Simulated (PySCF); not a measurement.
# What CAM-B3LYP and PBE0 cost for C7H7F3

C7H7F3 (SMILES FC(F)=C(F)C1CC=CC1) has 17 atoms, and is taken here as neutral and with spin multiplicity 1. An NMR calculation at the PBE0/pcSseg-1 level (205 basis functions) took 27 s in PySCF, on 1 thread of an Arm Neoverse V2. Every run below took under five minutes.

Neighbour distances: C–F 1.31 to 1.34 Å, C–C 1.33 to 1.55 Å, C–H 1.09 to 1.11 Å. TDDFT calculation with polarisability, computed with PySCF 2.14.0 (with in-house routines). Settings: def2-SVPD (265 functions); density fitting; continuum solvent, water. CAM-B3LYP (6 singlets) took 61 s on 1 thread of an Arm Neoverse V2. Result: lowest singlet excitation 6.44 eV, HOMO–LUMO gap 9.45 eV.

The geometry is the same as above. NMR calculation, computed with PySCF 2.14.0 (with in-house routines). Settings: pcSseg-1 (205 functions); density fitting; continuum solvent, water. PBE0 took 27 s on 1 thread of an Arm Neoverse V2. Result: mean C shielding 85.8 ppm, mean H shielding 27.59 ppm, HOMO–LUMO gap 7.49 eV.

Times are wall-clock times, each measured once on a shared host, where other jobs can slow it. Results belong to these settings; their convergence is not shown here.
